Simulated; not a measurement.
# Ge2PH at 14 levels of theory: results, times and hardware

Ge2PH has 4 atoms, and is taken here as neutral and with spin multiplicity 1. A run at the CCSDT(Q)/cc-pVDZ level (77 basis functions) finished in 43 s, on 1 thread of an Arm Neoverse N1. Every run below took under five minutes.

Neighbour distances: Ge–Ge 2.39 Å, Ge–P 2.21 to 2.30 Å, Ge–H 1.54 Å. Single points, computed with an electronic-structure code.

| Method | Basis | Energy (hartree) | Correlation energy (hartree) | HOMO–LUMO gap (eV) | Wall time | Hardware | Notes |
| --- | --- | --- | --- | --- | --- | --- | --- |
| PBE | cc-pVDZ (77 functions) | −4495.11025 | – | 2.29 | 4.5 s | 1 thread, Arm Neoverse N1 |  |
| r²SCAN | cc-pVDZ (77 functions) | −4495.83932 | – | – | 9.5 s | 1 thread, Arm Neoverse N1 |  |
| HF | 6-31G (73 functions) | −4491.27918 | – | 8.61 | 2.4 s | 1 thread, Arm Neoverse N1 |  |
| B3LYP | cc-pVDZ (77 functions) | −4495.99489 | – | – | 6.0 s | 1 thread, Arm Neoverse N1 |  |
| PBE0 | cc-pVDZ (77 functions) | −4495.23827 | – | 3.97 | 6.0 s | 1 thread, Arm Neoverse N1 |  |
| ωB97M-V | cc-pVDZ (77 functions) | −4495.63897 | – | 7.79 | 24 s | 1 thread, Arm Neoverse N1 |  |
| B2PLYP | cc-pVDZ (77 functions) | −4494.92072 | – | – | 9.0 s | 1 thread, Arm Neoverse N1 | 33 frozen orbitals |
| MP2 | STO-3G (46 functions) | −4441.05878 | −0.13387 | – | 1.8 s | 1 thread, Arm Neoverse N1 | 33 frozen orbitals |
| RPA@PBE | cc-pVDZ (77 functions) | −4492.39961 | −0.47784 | – | 6.5 s | 1 thread, Arm Neoverse N1 | 33 frozen orbitals |
| MRCISD+Q(8,8) | cc-pVDZ (77 functions) | −4492.28636 | – | – | 66 s | 1 thread, Arm Neoverse N1 | frozen core |
| SC-NEVPT2(8,8) | cc-pVDZ (77 functions) | −4492.24528 | – | – | 61 s | 1 thread, Arm Neoverse N1 | frozen core |
| CCSD(T) | cc-pVDZ (77 functions) | −4492.28843 | −0.32219 | – | 12 s | 1 thread, Arm Neoverse N1 | 33 frozen orbitals |
| CCSD(T) | def2-TZVPP (152 functions) | −4492.43029 | −0.39258 | – | 4.5 s | 1 thread, AMD EPYC 9R45 (Zen 5) | 33 frozen orbitals |
| BCCD(T) | cc-pVDZ (77 functions) | −4492.28857 | −0.32234 | – | 12 s | 1 thread, Arm Neoverse N1 | 33 frozen orbitals |
| BCCD(T) | cc-pVTZ (134 functions) | −4492.51315 | −0.39179 | – | 2.8 s | 1 × NVIDIA H100 + 2 threads, AMD EPYC 7R13 (Zen 3) | 33 frozen orbitals |
| CCSDT(Q) | cc-pVDZ (77 functions) | −4492.29121 | −0.32497 | – | 43 s | 1 thread, Arm Neoverse N1 | 33 frozen orbitals |

With matching settings and hardware, SC-NEVPT2(8,8)/cc-pVDZ took about 14 times as long as PBE/cc-pVDZ, CCSD(T)/cc-pVDZ about 2.6 times and CCSDT(Q)/cc-pVDZ about 9.6 times. No ratio to PBE/cc-pVDZ is drawn for MP2/STO-3G, CCSD(T)/def2-TZVPP or BCCD(T)/cc-pVTZ, since the runs differ in hardware or settings. CCSDT(Q)/cc-pVDZ lies 2.78 millihartree below CCSD(T)/cc-pVDZ.

The CCSDT(Q)/cc-pVDZ run was launched with `dft run in.yaml --threads 1 --pin off --events-out ev --progress --plain --max-ram 2393MiB`.

Times are wall-clock times, each measured once on a shared host, where other jobs can slow it. Other jobs may have used the GPU too. The times of the program are those of a development build of December 2026. Unless noted, its times include a search for a lower state from other starts. Results belong to these settings; their convergence is not shown here.
